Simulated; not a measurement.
# SiH4Se2S at 2 levels of theory: results, times and hardware

SiH4Se2S (SMILES [SiH3][Se]S[SeH]) has 8 atoms, and is taken here as neutral and with spin multiplicity 1. A run at the r²SCAN-D4/def2-SVP level (120 basis functions) took 9.0 s, on 2 threads of an AMD EPYC (Zen 3).

Neighbour distances: Se–S 2.18 to 2.21 Å, Si–Se 2.30 Å, Se–H 1.46 Å, Si–H 1.45 to 1.46 Å. Single points, run with an electronic-structure code. Each one ran with 2 threads of an AMD EPYC (Zen 3).

| Method | Basis | Energy (hartree) | Wall time | Notes |
| --- | --- | --- | --- | --- |
| r²SCAN-D4 | def2-SVP (120 functions) | −5492.35885 | 9.0 s | no search from other starts |
| HF | STO-3G (58 functions) | −5428.26346 | 3.0 s |  |

No cost ratio is given, since the runs differ in settings.

The r²SCAN-D4/def2-SVP run was launched with `dft run input.yaml --threads 2 --pin off --max-ram 4350MiB --events-out events.jsonl --progress --plain --runs-dir runs`.

Each time is the wall time of a single run on a shared host, where other jobs can slow it. The program was a development build of December 2026, and later builds may differ in speed. Unless noted, its times include a search for a lower state from other starts. The results hold for the settings shown, and need not be converged.
